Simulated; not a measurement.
# How long does r²SCAN take for Ca3C3Cl2?

The system is a crystal of composition Ca3C3Cl2. A run at the r²SCAN level (16 atoms, 9×9×3 k mesh) took 1.9 min, on 1 thread of an Intel Xeon 6975P-C (Granite Rapids). Every run below took under five minutes.

Cell: 16 atoms, space group Cmcm, edges of 6.979, 6.979 and 11.523 Å, angles of 90°, 90° and 148.1°, 18.56 Å³ per atom. Single points with forces, stress, populations and field gradients, computed with an electronic-structure code. Settings: a 9×9×3 k mesh; no spin polarisation. Each one ran with 1 thread of an Intel Xeon 6975P-C (Granite Rapids).

| Method | Basis | Gap (eV) | Pressure (GPa) | Largest force (eV/Å) | Wall time | Notes |
| --- | --- | --- | --- | --- | --- | --- |
| PBE | PAW, 420 eV | 1.28 | 0.9 | 0.306 | 58 s | also fields on a grid |
| r²SCAN | PAW, 500 eV | 1.55 | −0.4 | 0.075 | 1.9 min |  |

No ratio is drawn from the two times, since the runs differ in settings.

The r²SCAN run was launched with `dft run input.yaml --threads 1 --pin off --max-ram 3072MiB --backend cpu --events-out ev --progress --plain --runs-dir out`.

Each time is the wall time of a single run on a host shared with other jobs, which makes it rough. The program was a development build of December 2026, and later builds may differ in speed. Gaps are read on the k mesh, which can miss the band edges. Results belong to these settings; their convergence is not shown here.
